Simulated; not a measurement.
# The cost of calculations on CH3MgOSi

CH3MgOSi has 7 atoms, and is taken here with a charge of +1 and with spin multiplicity 1. A run at the CCSD(T)/def2-TZVPP level (178 basis functions) needed 64 s, on 2 threads of an Arm Neoverse V1. Every run below took under five minutes.

Neighbour distances include: Mg–Si 2.80 Å, Si–O 1.78 Å, Si–C 1.85 Å, Mg–O 1.97 Å. Single points, computed with an electronic-structure code. Settings: def2-TZVPP (178 functions). Each run used 2 threads of an Arm Neoverse V1.

| Method | Energy (hartree) | Correlation energy (hartree) | HOMO–LUMO gap (eV) | Wall time | Notes |
| --- | --- | --- | --- | --- | --- |
| PBE-D4 | −604.14246 | – | – | 2.5 s |  |
| r²SCAN-D4 | −604.42544 | – | – | 6.0 s |  |
| B3LYP-D4 | −604.59117 | – | – | 3.1 s |  |
| PBE0-D4 | −604.18648 | – | 3.62 | 3.4 s |  |
| ωB97M-V | −604.47461 | – | – | 11 s |  |
| CCSD(T) | −603.62183 | −0.75266 | – | 64 s | 8 frozen orbitals |

At the same numerical settings on the same kind of machine, r²SCAN-D4 took about 2.4 times as long as PBE-D4, ωB97M-V about 4.4 times and CCSD(T) about 26 times.

The CCSD(T) run was launched with `dft run in.yaml --threads 2 --pin off --events-out ev --progress --plain --max-ram 4352MiB`.

Each time is the wall time of a single run on a shared host, where other jobs can slow it. The times of the program are those of a development build of December 2026. Unless noted, its times include a search for a lower state from other starts. Results belong to these settings; their convergence is not shown here.
